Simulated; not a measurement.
# BSi2H5Cl at 2 levels of theory: results, times and hardware

BSi2H5Cl (SMILES [BH3-][SiH+][SiH+]Cl) has 9 atoms, and is taken here with a charge of +1 and with spin multiplicity 1. A run at the r²SCAN-D4/def2-SVP level (93 basis functions) needed 5.7 s, on 1 thread of an AMD EPYC (Zen 3). Every run below took under ten seconds.

Neighbour distances include: Si–Cl 1.99 Å, Si–Si 2.36 Å, B–Si 1.94 Å, Si–H 1.47 to 1.49 Å. Single points, computed with an electronic-structure code. Each run used 1 thread of an AMD EPYC (Zen 3).

| Method | Basis | Energy (hartree) | HOMO–LUMO gap (eV) | Wall time | Notes |
| --- | --- | --- | --- | --- | --- |
| r²SCAN-D4 | def2-SVP (93 functions) | −1066.22811 | 2.39 | 5.7 s | no search from other starts |
| HF | STO-3G (37 functions) | −1052.80309 | – | 0.53 s |  |

No ratio is drawn from the two times, since the runs differ in settings.

The r²SCAN-D4/def2-SVP run was launched with `dft run input.yaml --threads 1 --pin off --max-ram 2610MiB --events-out events.jsonl --progress --plain --runs-dir runs`.

Each time is the wall time of a single run on a host shared with other jobs, which makes it rough. The times of the program are those of a development build of December 2026. Unless noted, its times include a search for a lower state from other starts. Results belong to these settings; their convergence is not shown here.
